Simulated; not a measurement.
The cost of calculations on Ge4N6H10

Ge4N6H10 has 20 atoms, and is taken here with a charge of −1 and with spin multiplicity 2. A run at the PBE0-D4/def2-SVP level (262 basis functions) needed 2.4 min, on 4 threads of an Arm Neoverse V1. Every run below took under five minutes.

Neighbour distances: Ge–N 1.86 to 1.88 Å, Ge–H 1.55 Å, N–H 1.03 Å. Single points, computed with an electronic-structure code. Settings: def2-SVP (262 functions); unrestricted; no search from other starts. Each one ran with 4 threads of an Arm Neoverse V1.

Method      Energy (hartree)  Wall time  Notes
PBE-D4      −8639.72706       55 s       started from an earlier run
PBE0-D4     −8639.95075       2.4 min
r²SCANh-D4  −8641.10346       98 s       started from an earlier run

No ratio to PBE-D4 is drawn for PBE0-D4 or r²SCANh-D4, because of different settings or a start from an earlier run. The highest filled level lies above zero in at least one run, where the extra charge is then held only by the finite basis.

The PBE0-D4 run was launched with:
    dft run in.yaml --threads 4 --pin off --events-out ev --progress --plain --max-ram 6963MiB

Each time is the wall time of a single run on a host shared with other jobs, which makes it rough. The times of the program are those of a development build of December 2026. Results belong to these settings; their convergence is not shown here.
